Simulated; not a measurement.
# The cost of calculations on SiPNH5

SiPNH5 (SMILES N[Si][PH3]) has 8 atoms, and is taken here as neutral and with spin multiplicity 2. A run at the r²SCAN-D4/def2-SVP level (75 basis functions) finished in 6.9 s, on 1 thread of an Intel Xeon at 2.5 GHz (Skylake/Cascade Lake). Every run below took under ten seconds.

Neighbour distances: Si–P 2.39 Å, Si–N 1.72 Å, P–H 1.38 to 1.42 Å, N–H 1.01 Å. Single points, run with an electronic-structure code. Settings: unrestricted. Hardware for each run: 1 thread of an Intel Xeon at 2.5 GHz (Skylake/Cascade Lake).

| Method | Basis | Energy (hartree) | Wall time | Notes |
| --- | --- | --- | --- | --- |
| r²SCAN-D4 | def2-SVP (75 functions) | −688.20482 | 6.9 s | no search from other starts |
| HF | STO-3G (28 functions) | −679.04780 | 0.63 s |  |

No cost ratio is given, since the runs differ in settings.

The r²SCAN-D4/def2-SVP run was launched with `dft run input.yaml --threads 1 --pin off --max-ram 2610MiB --events-out events.jsonl --progress --plain --runs-dir runs`.

Each time is the wall time of a single run on a shared host, where other jobs can slow it. The times of the program are those of a development build of December 2026. Unless noted, its times include a search for a lower state from other starts. Results belong to these settings; their convergence is not shown here.
